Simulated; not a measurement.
# Timings for RuF3: PBE, PBE0 and more

RuF3 has 4 atoms, and is taken here with a charge of −1 and with spin multiplicity 1. A run at the PBE0-D4/def2-TZVPD level (160 basis functions) finished in 1.3 s, on 4 threads of an Arm Neoverse V2, building on an earlier run. Every run below took under ten seconds.

Neighbour distances: Ru–F 1.82 Å. Single points, run with an electronic-structure code. Settings: def2-TZVPD (160 functions); no search from other starts; core potential; started from an earlier run. Each one ran with 4 threads of an Arm Neoverse V2.
- PBE-D4: 0.85 s; energy −394.39889 hartree, HOMO–LUMO gap 0.58 eV
- r²SCAN-D4: 2.0 s; energy −394.55647 hartree, HOMO–LUMO gap 0.93 eV
- PBE0-D4: 1.3 s; energy −394.33231 hartree, HOMO–LUMO gap 3.13 eV

No ratio to PBE-D4 is drawn for r²SCAN-D4 or PBE0-D4, because of a start from an earlier run. The highest filled level lies above zero in at least one run, where the extra charge is then held only by the finite basis.

The PBE0-D4 run was launched with `dft run in.yaml --threads 4 --pin off --events-out ev --progress --plain --max-ram 3916MiB`.

Each time is the wall time of a single run on a host shared with other jobs, which makes it rough. The program was a development build of December 2026, and later builds may differ in speed. The results hold for the settings shown, and need not be converged.
